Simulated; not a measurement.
# The cost of calculations on Pd2B

The system is a crystal of composition Pd2B. A run at the r²SCAN level (3 atoms, 12×12×8 k mesh) took 11 s, on 1 thread of an Arm Neoverse V2. Every run below took under a minute.

Starting cell: 3 atoms, space group P-3m1, edges of 3.142, 3.142 and 4.579 Å, angles of 90°, 90° and 120°, 13.05 Å³ per atom. Relaxation of cell and atoms, run with an electronic-structure code. Settings: plane waves to 420 eV with PAW; a 12×12×8 k mesh; no spin polarisation. PBE took 30 s on 1 thread of an Arm Neoverse V2. Result: relaxed volume 13.02 Å³/atom, no gap.

Another cell: 3 atoms, space group P-3m1, edges of 3.126, 3.126 and 4.618 Å, angles of 90°, 90° and 120°, 13.02 Å³ per atom. Single point with forces and stress, computed with an electronic-structure code. Settings: plane waves to 500 eV with PAW; a 12×12×8 k mesh; no spin polarisation. r²SCAN took 11 s on 1 thread of an Arm Neoverse V2. Result: no gap, pressure −3.2 GPa, largest force 0.115 eV/Å.

The r²SCAN run was launched with `dft run input.yaml --threads 1 --pin off --max-ram 2560MiB --backend cpu --events-out ev --progress --plain --runs-dir out`.

Times are wall-clock times, each measured once on a shared host, where other jobs can slow it. The program was a development build of December 2026, and later builds may differ in speed. Results belong to these settings; their convergence is not shown here.
